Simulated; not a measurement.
# BiSCl: results and run times by method

The system is a crystal of composition BiSCl. A relaxation of cell and atoms at the r²SCAN+rVV10 level (6 atoms, 6×6×6 k mesh) took 79 s, on 2 threads of an Arm Neoverse V1. Every run below took under five minutes.

Starting cell: 6 atoms, space group R-3m, edges of 8.555 Å, angles of 31.8°, 25.79 Å³ per atom. Relaxation of cell and atoms, run with an electronic-structure code. Settings: plane waves to 500 eV with PAW; a 6×6×6 k mesh; no spin polarisation. r²SCAN+rVV10 took 79 s on 2 threads of an Arm Neoverse V1. Result: relaxed volume 26.11 Å³/atom, gap 1.67 eV.

Starting cell: 6 atoms, space group R-3m, edges of 8.496 Å, angles of 33.1°, 27.09 Å³ per atom. Relaxation of cell and atoms, run with an electronic-structure code. Settings: plane waves to 420 eV with PAW; a 6×6×6 k mesh; no spin polarisation. PBEsol took 41 s on 2 threads of an Arm Neoverse V1. Result: relaxed volume 25.79 Å³/atom, gap 1.32 eV.

The r²SCAN+rVV10 run was launched with `dft run input.yaml --threads 2 --pin off --max-ram 2211MiB --backend cpu --events-out ev --progress --plain --runs-dir out`.

Times are wall-clock times, each measured once on a host shared with other jobs, which makes it rough. The times of the program are those of a development build of December 2026. Gaps are read on the k mesh, which can miss the band edges. The results hold for the settings shown, and need not be converged.
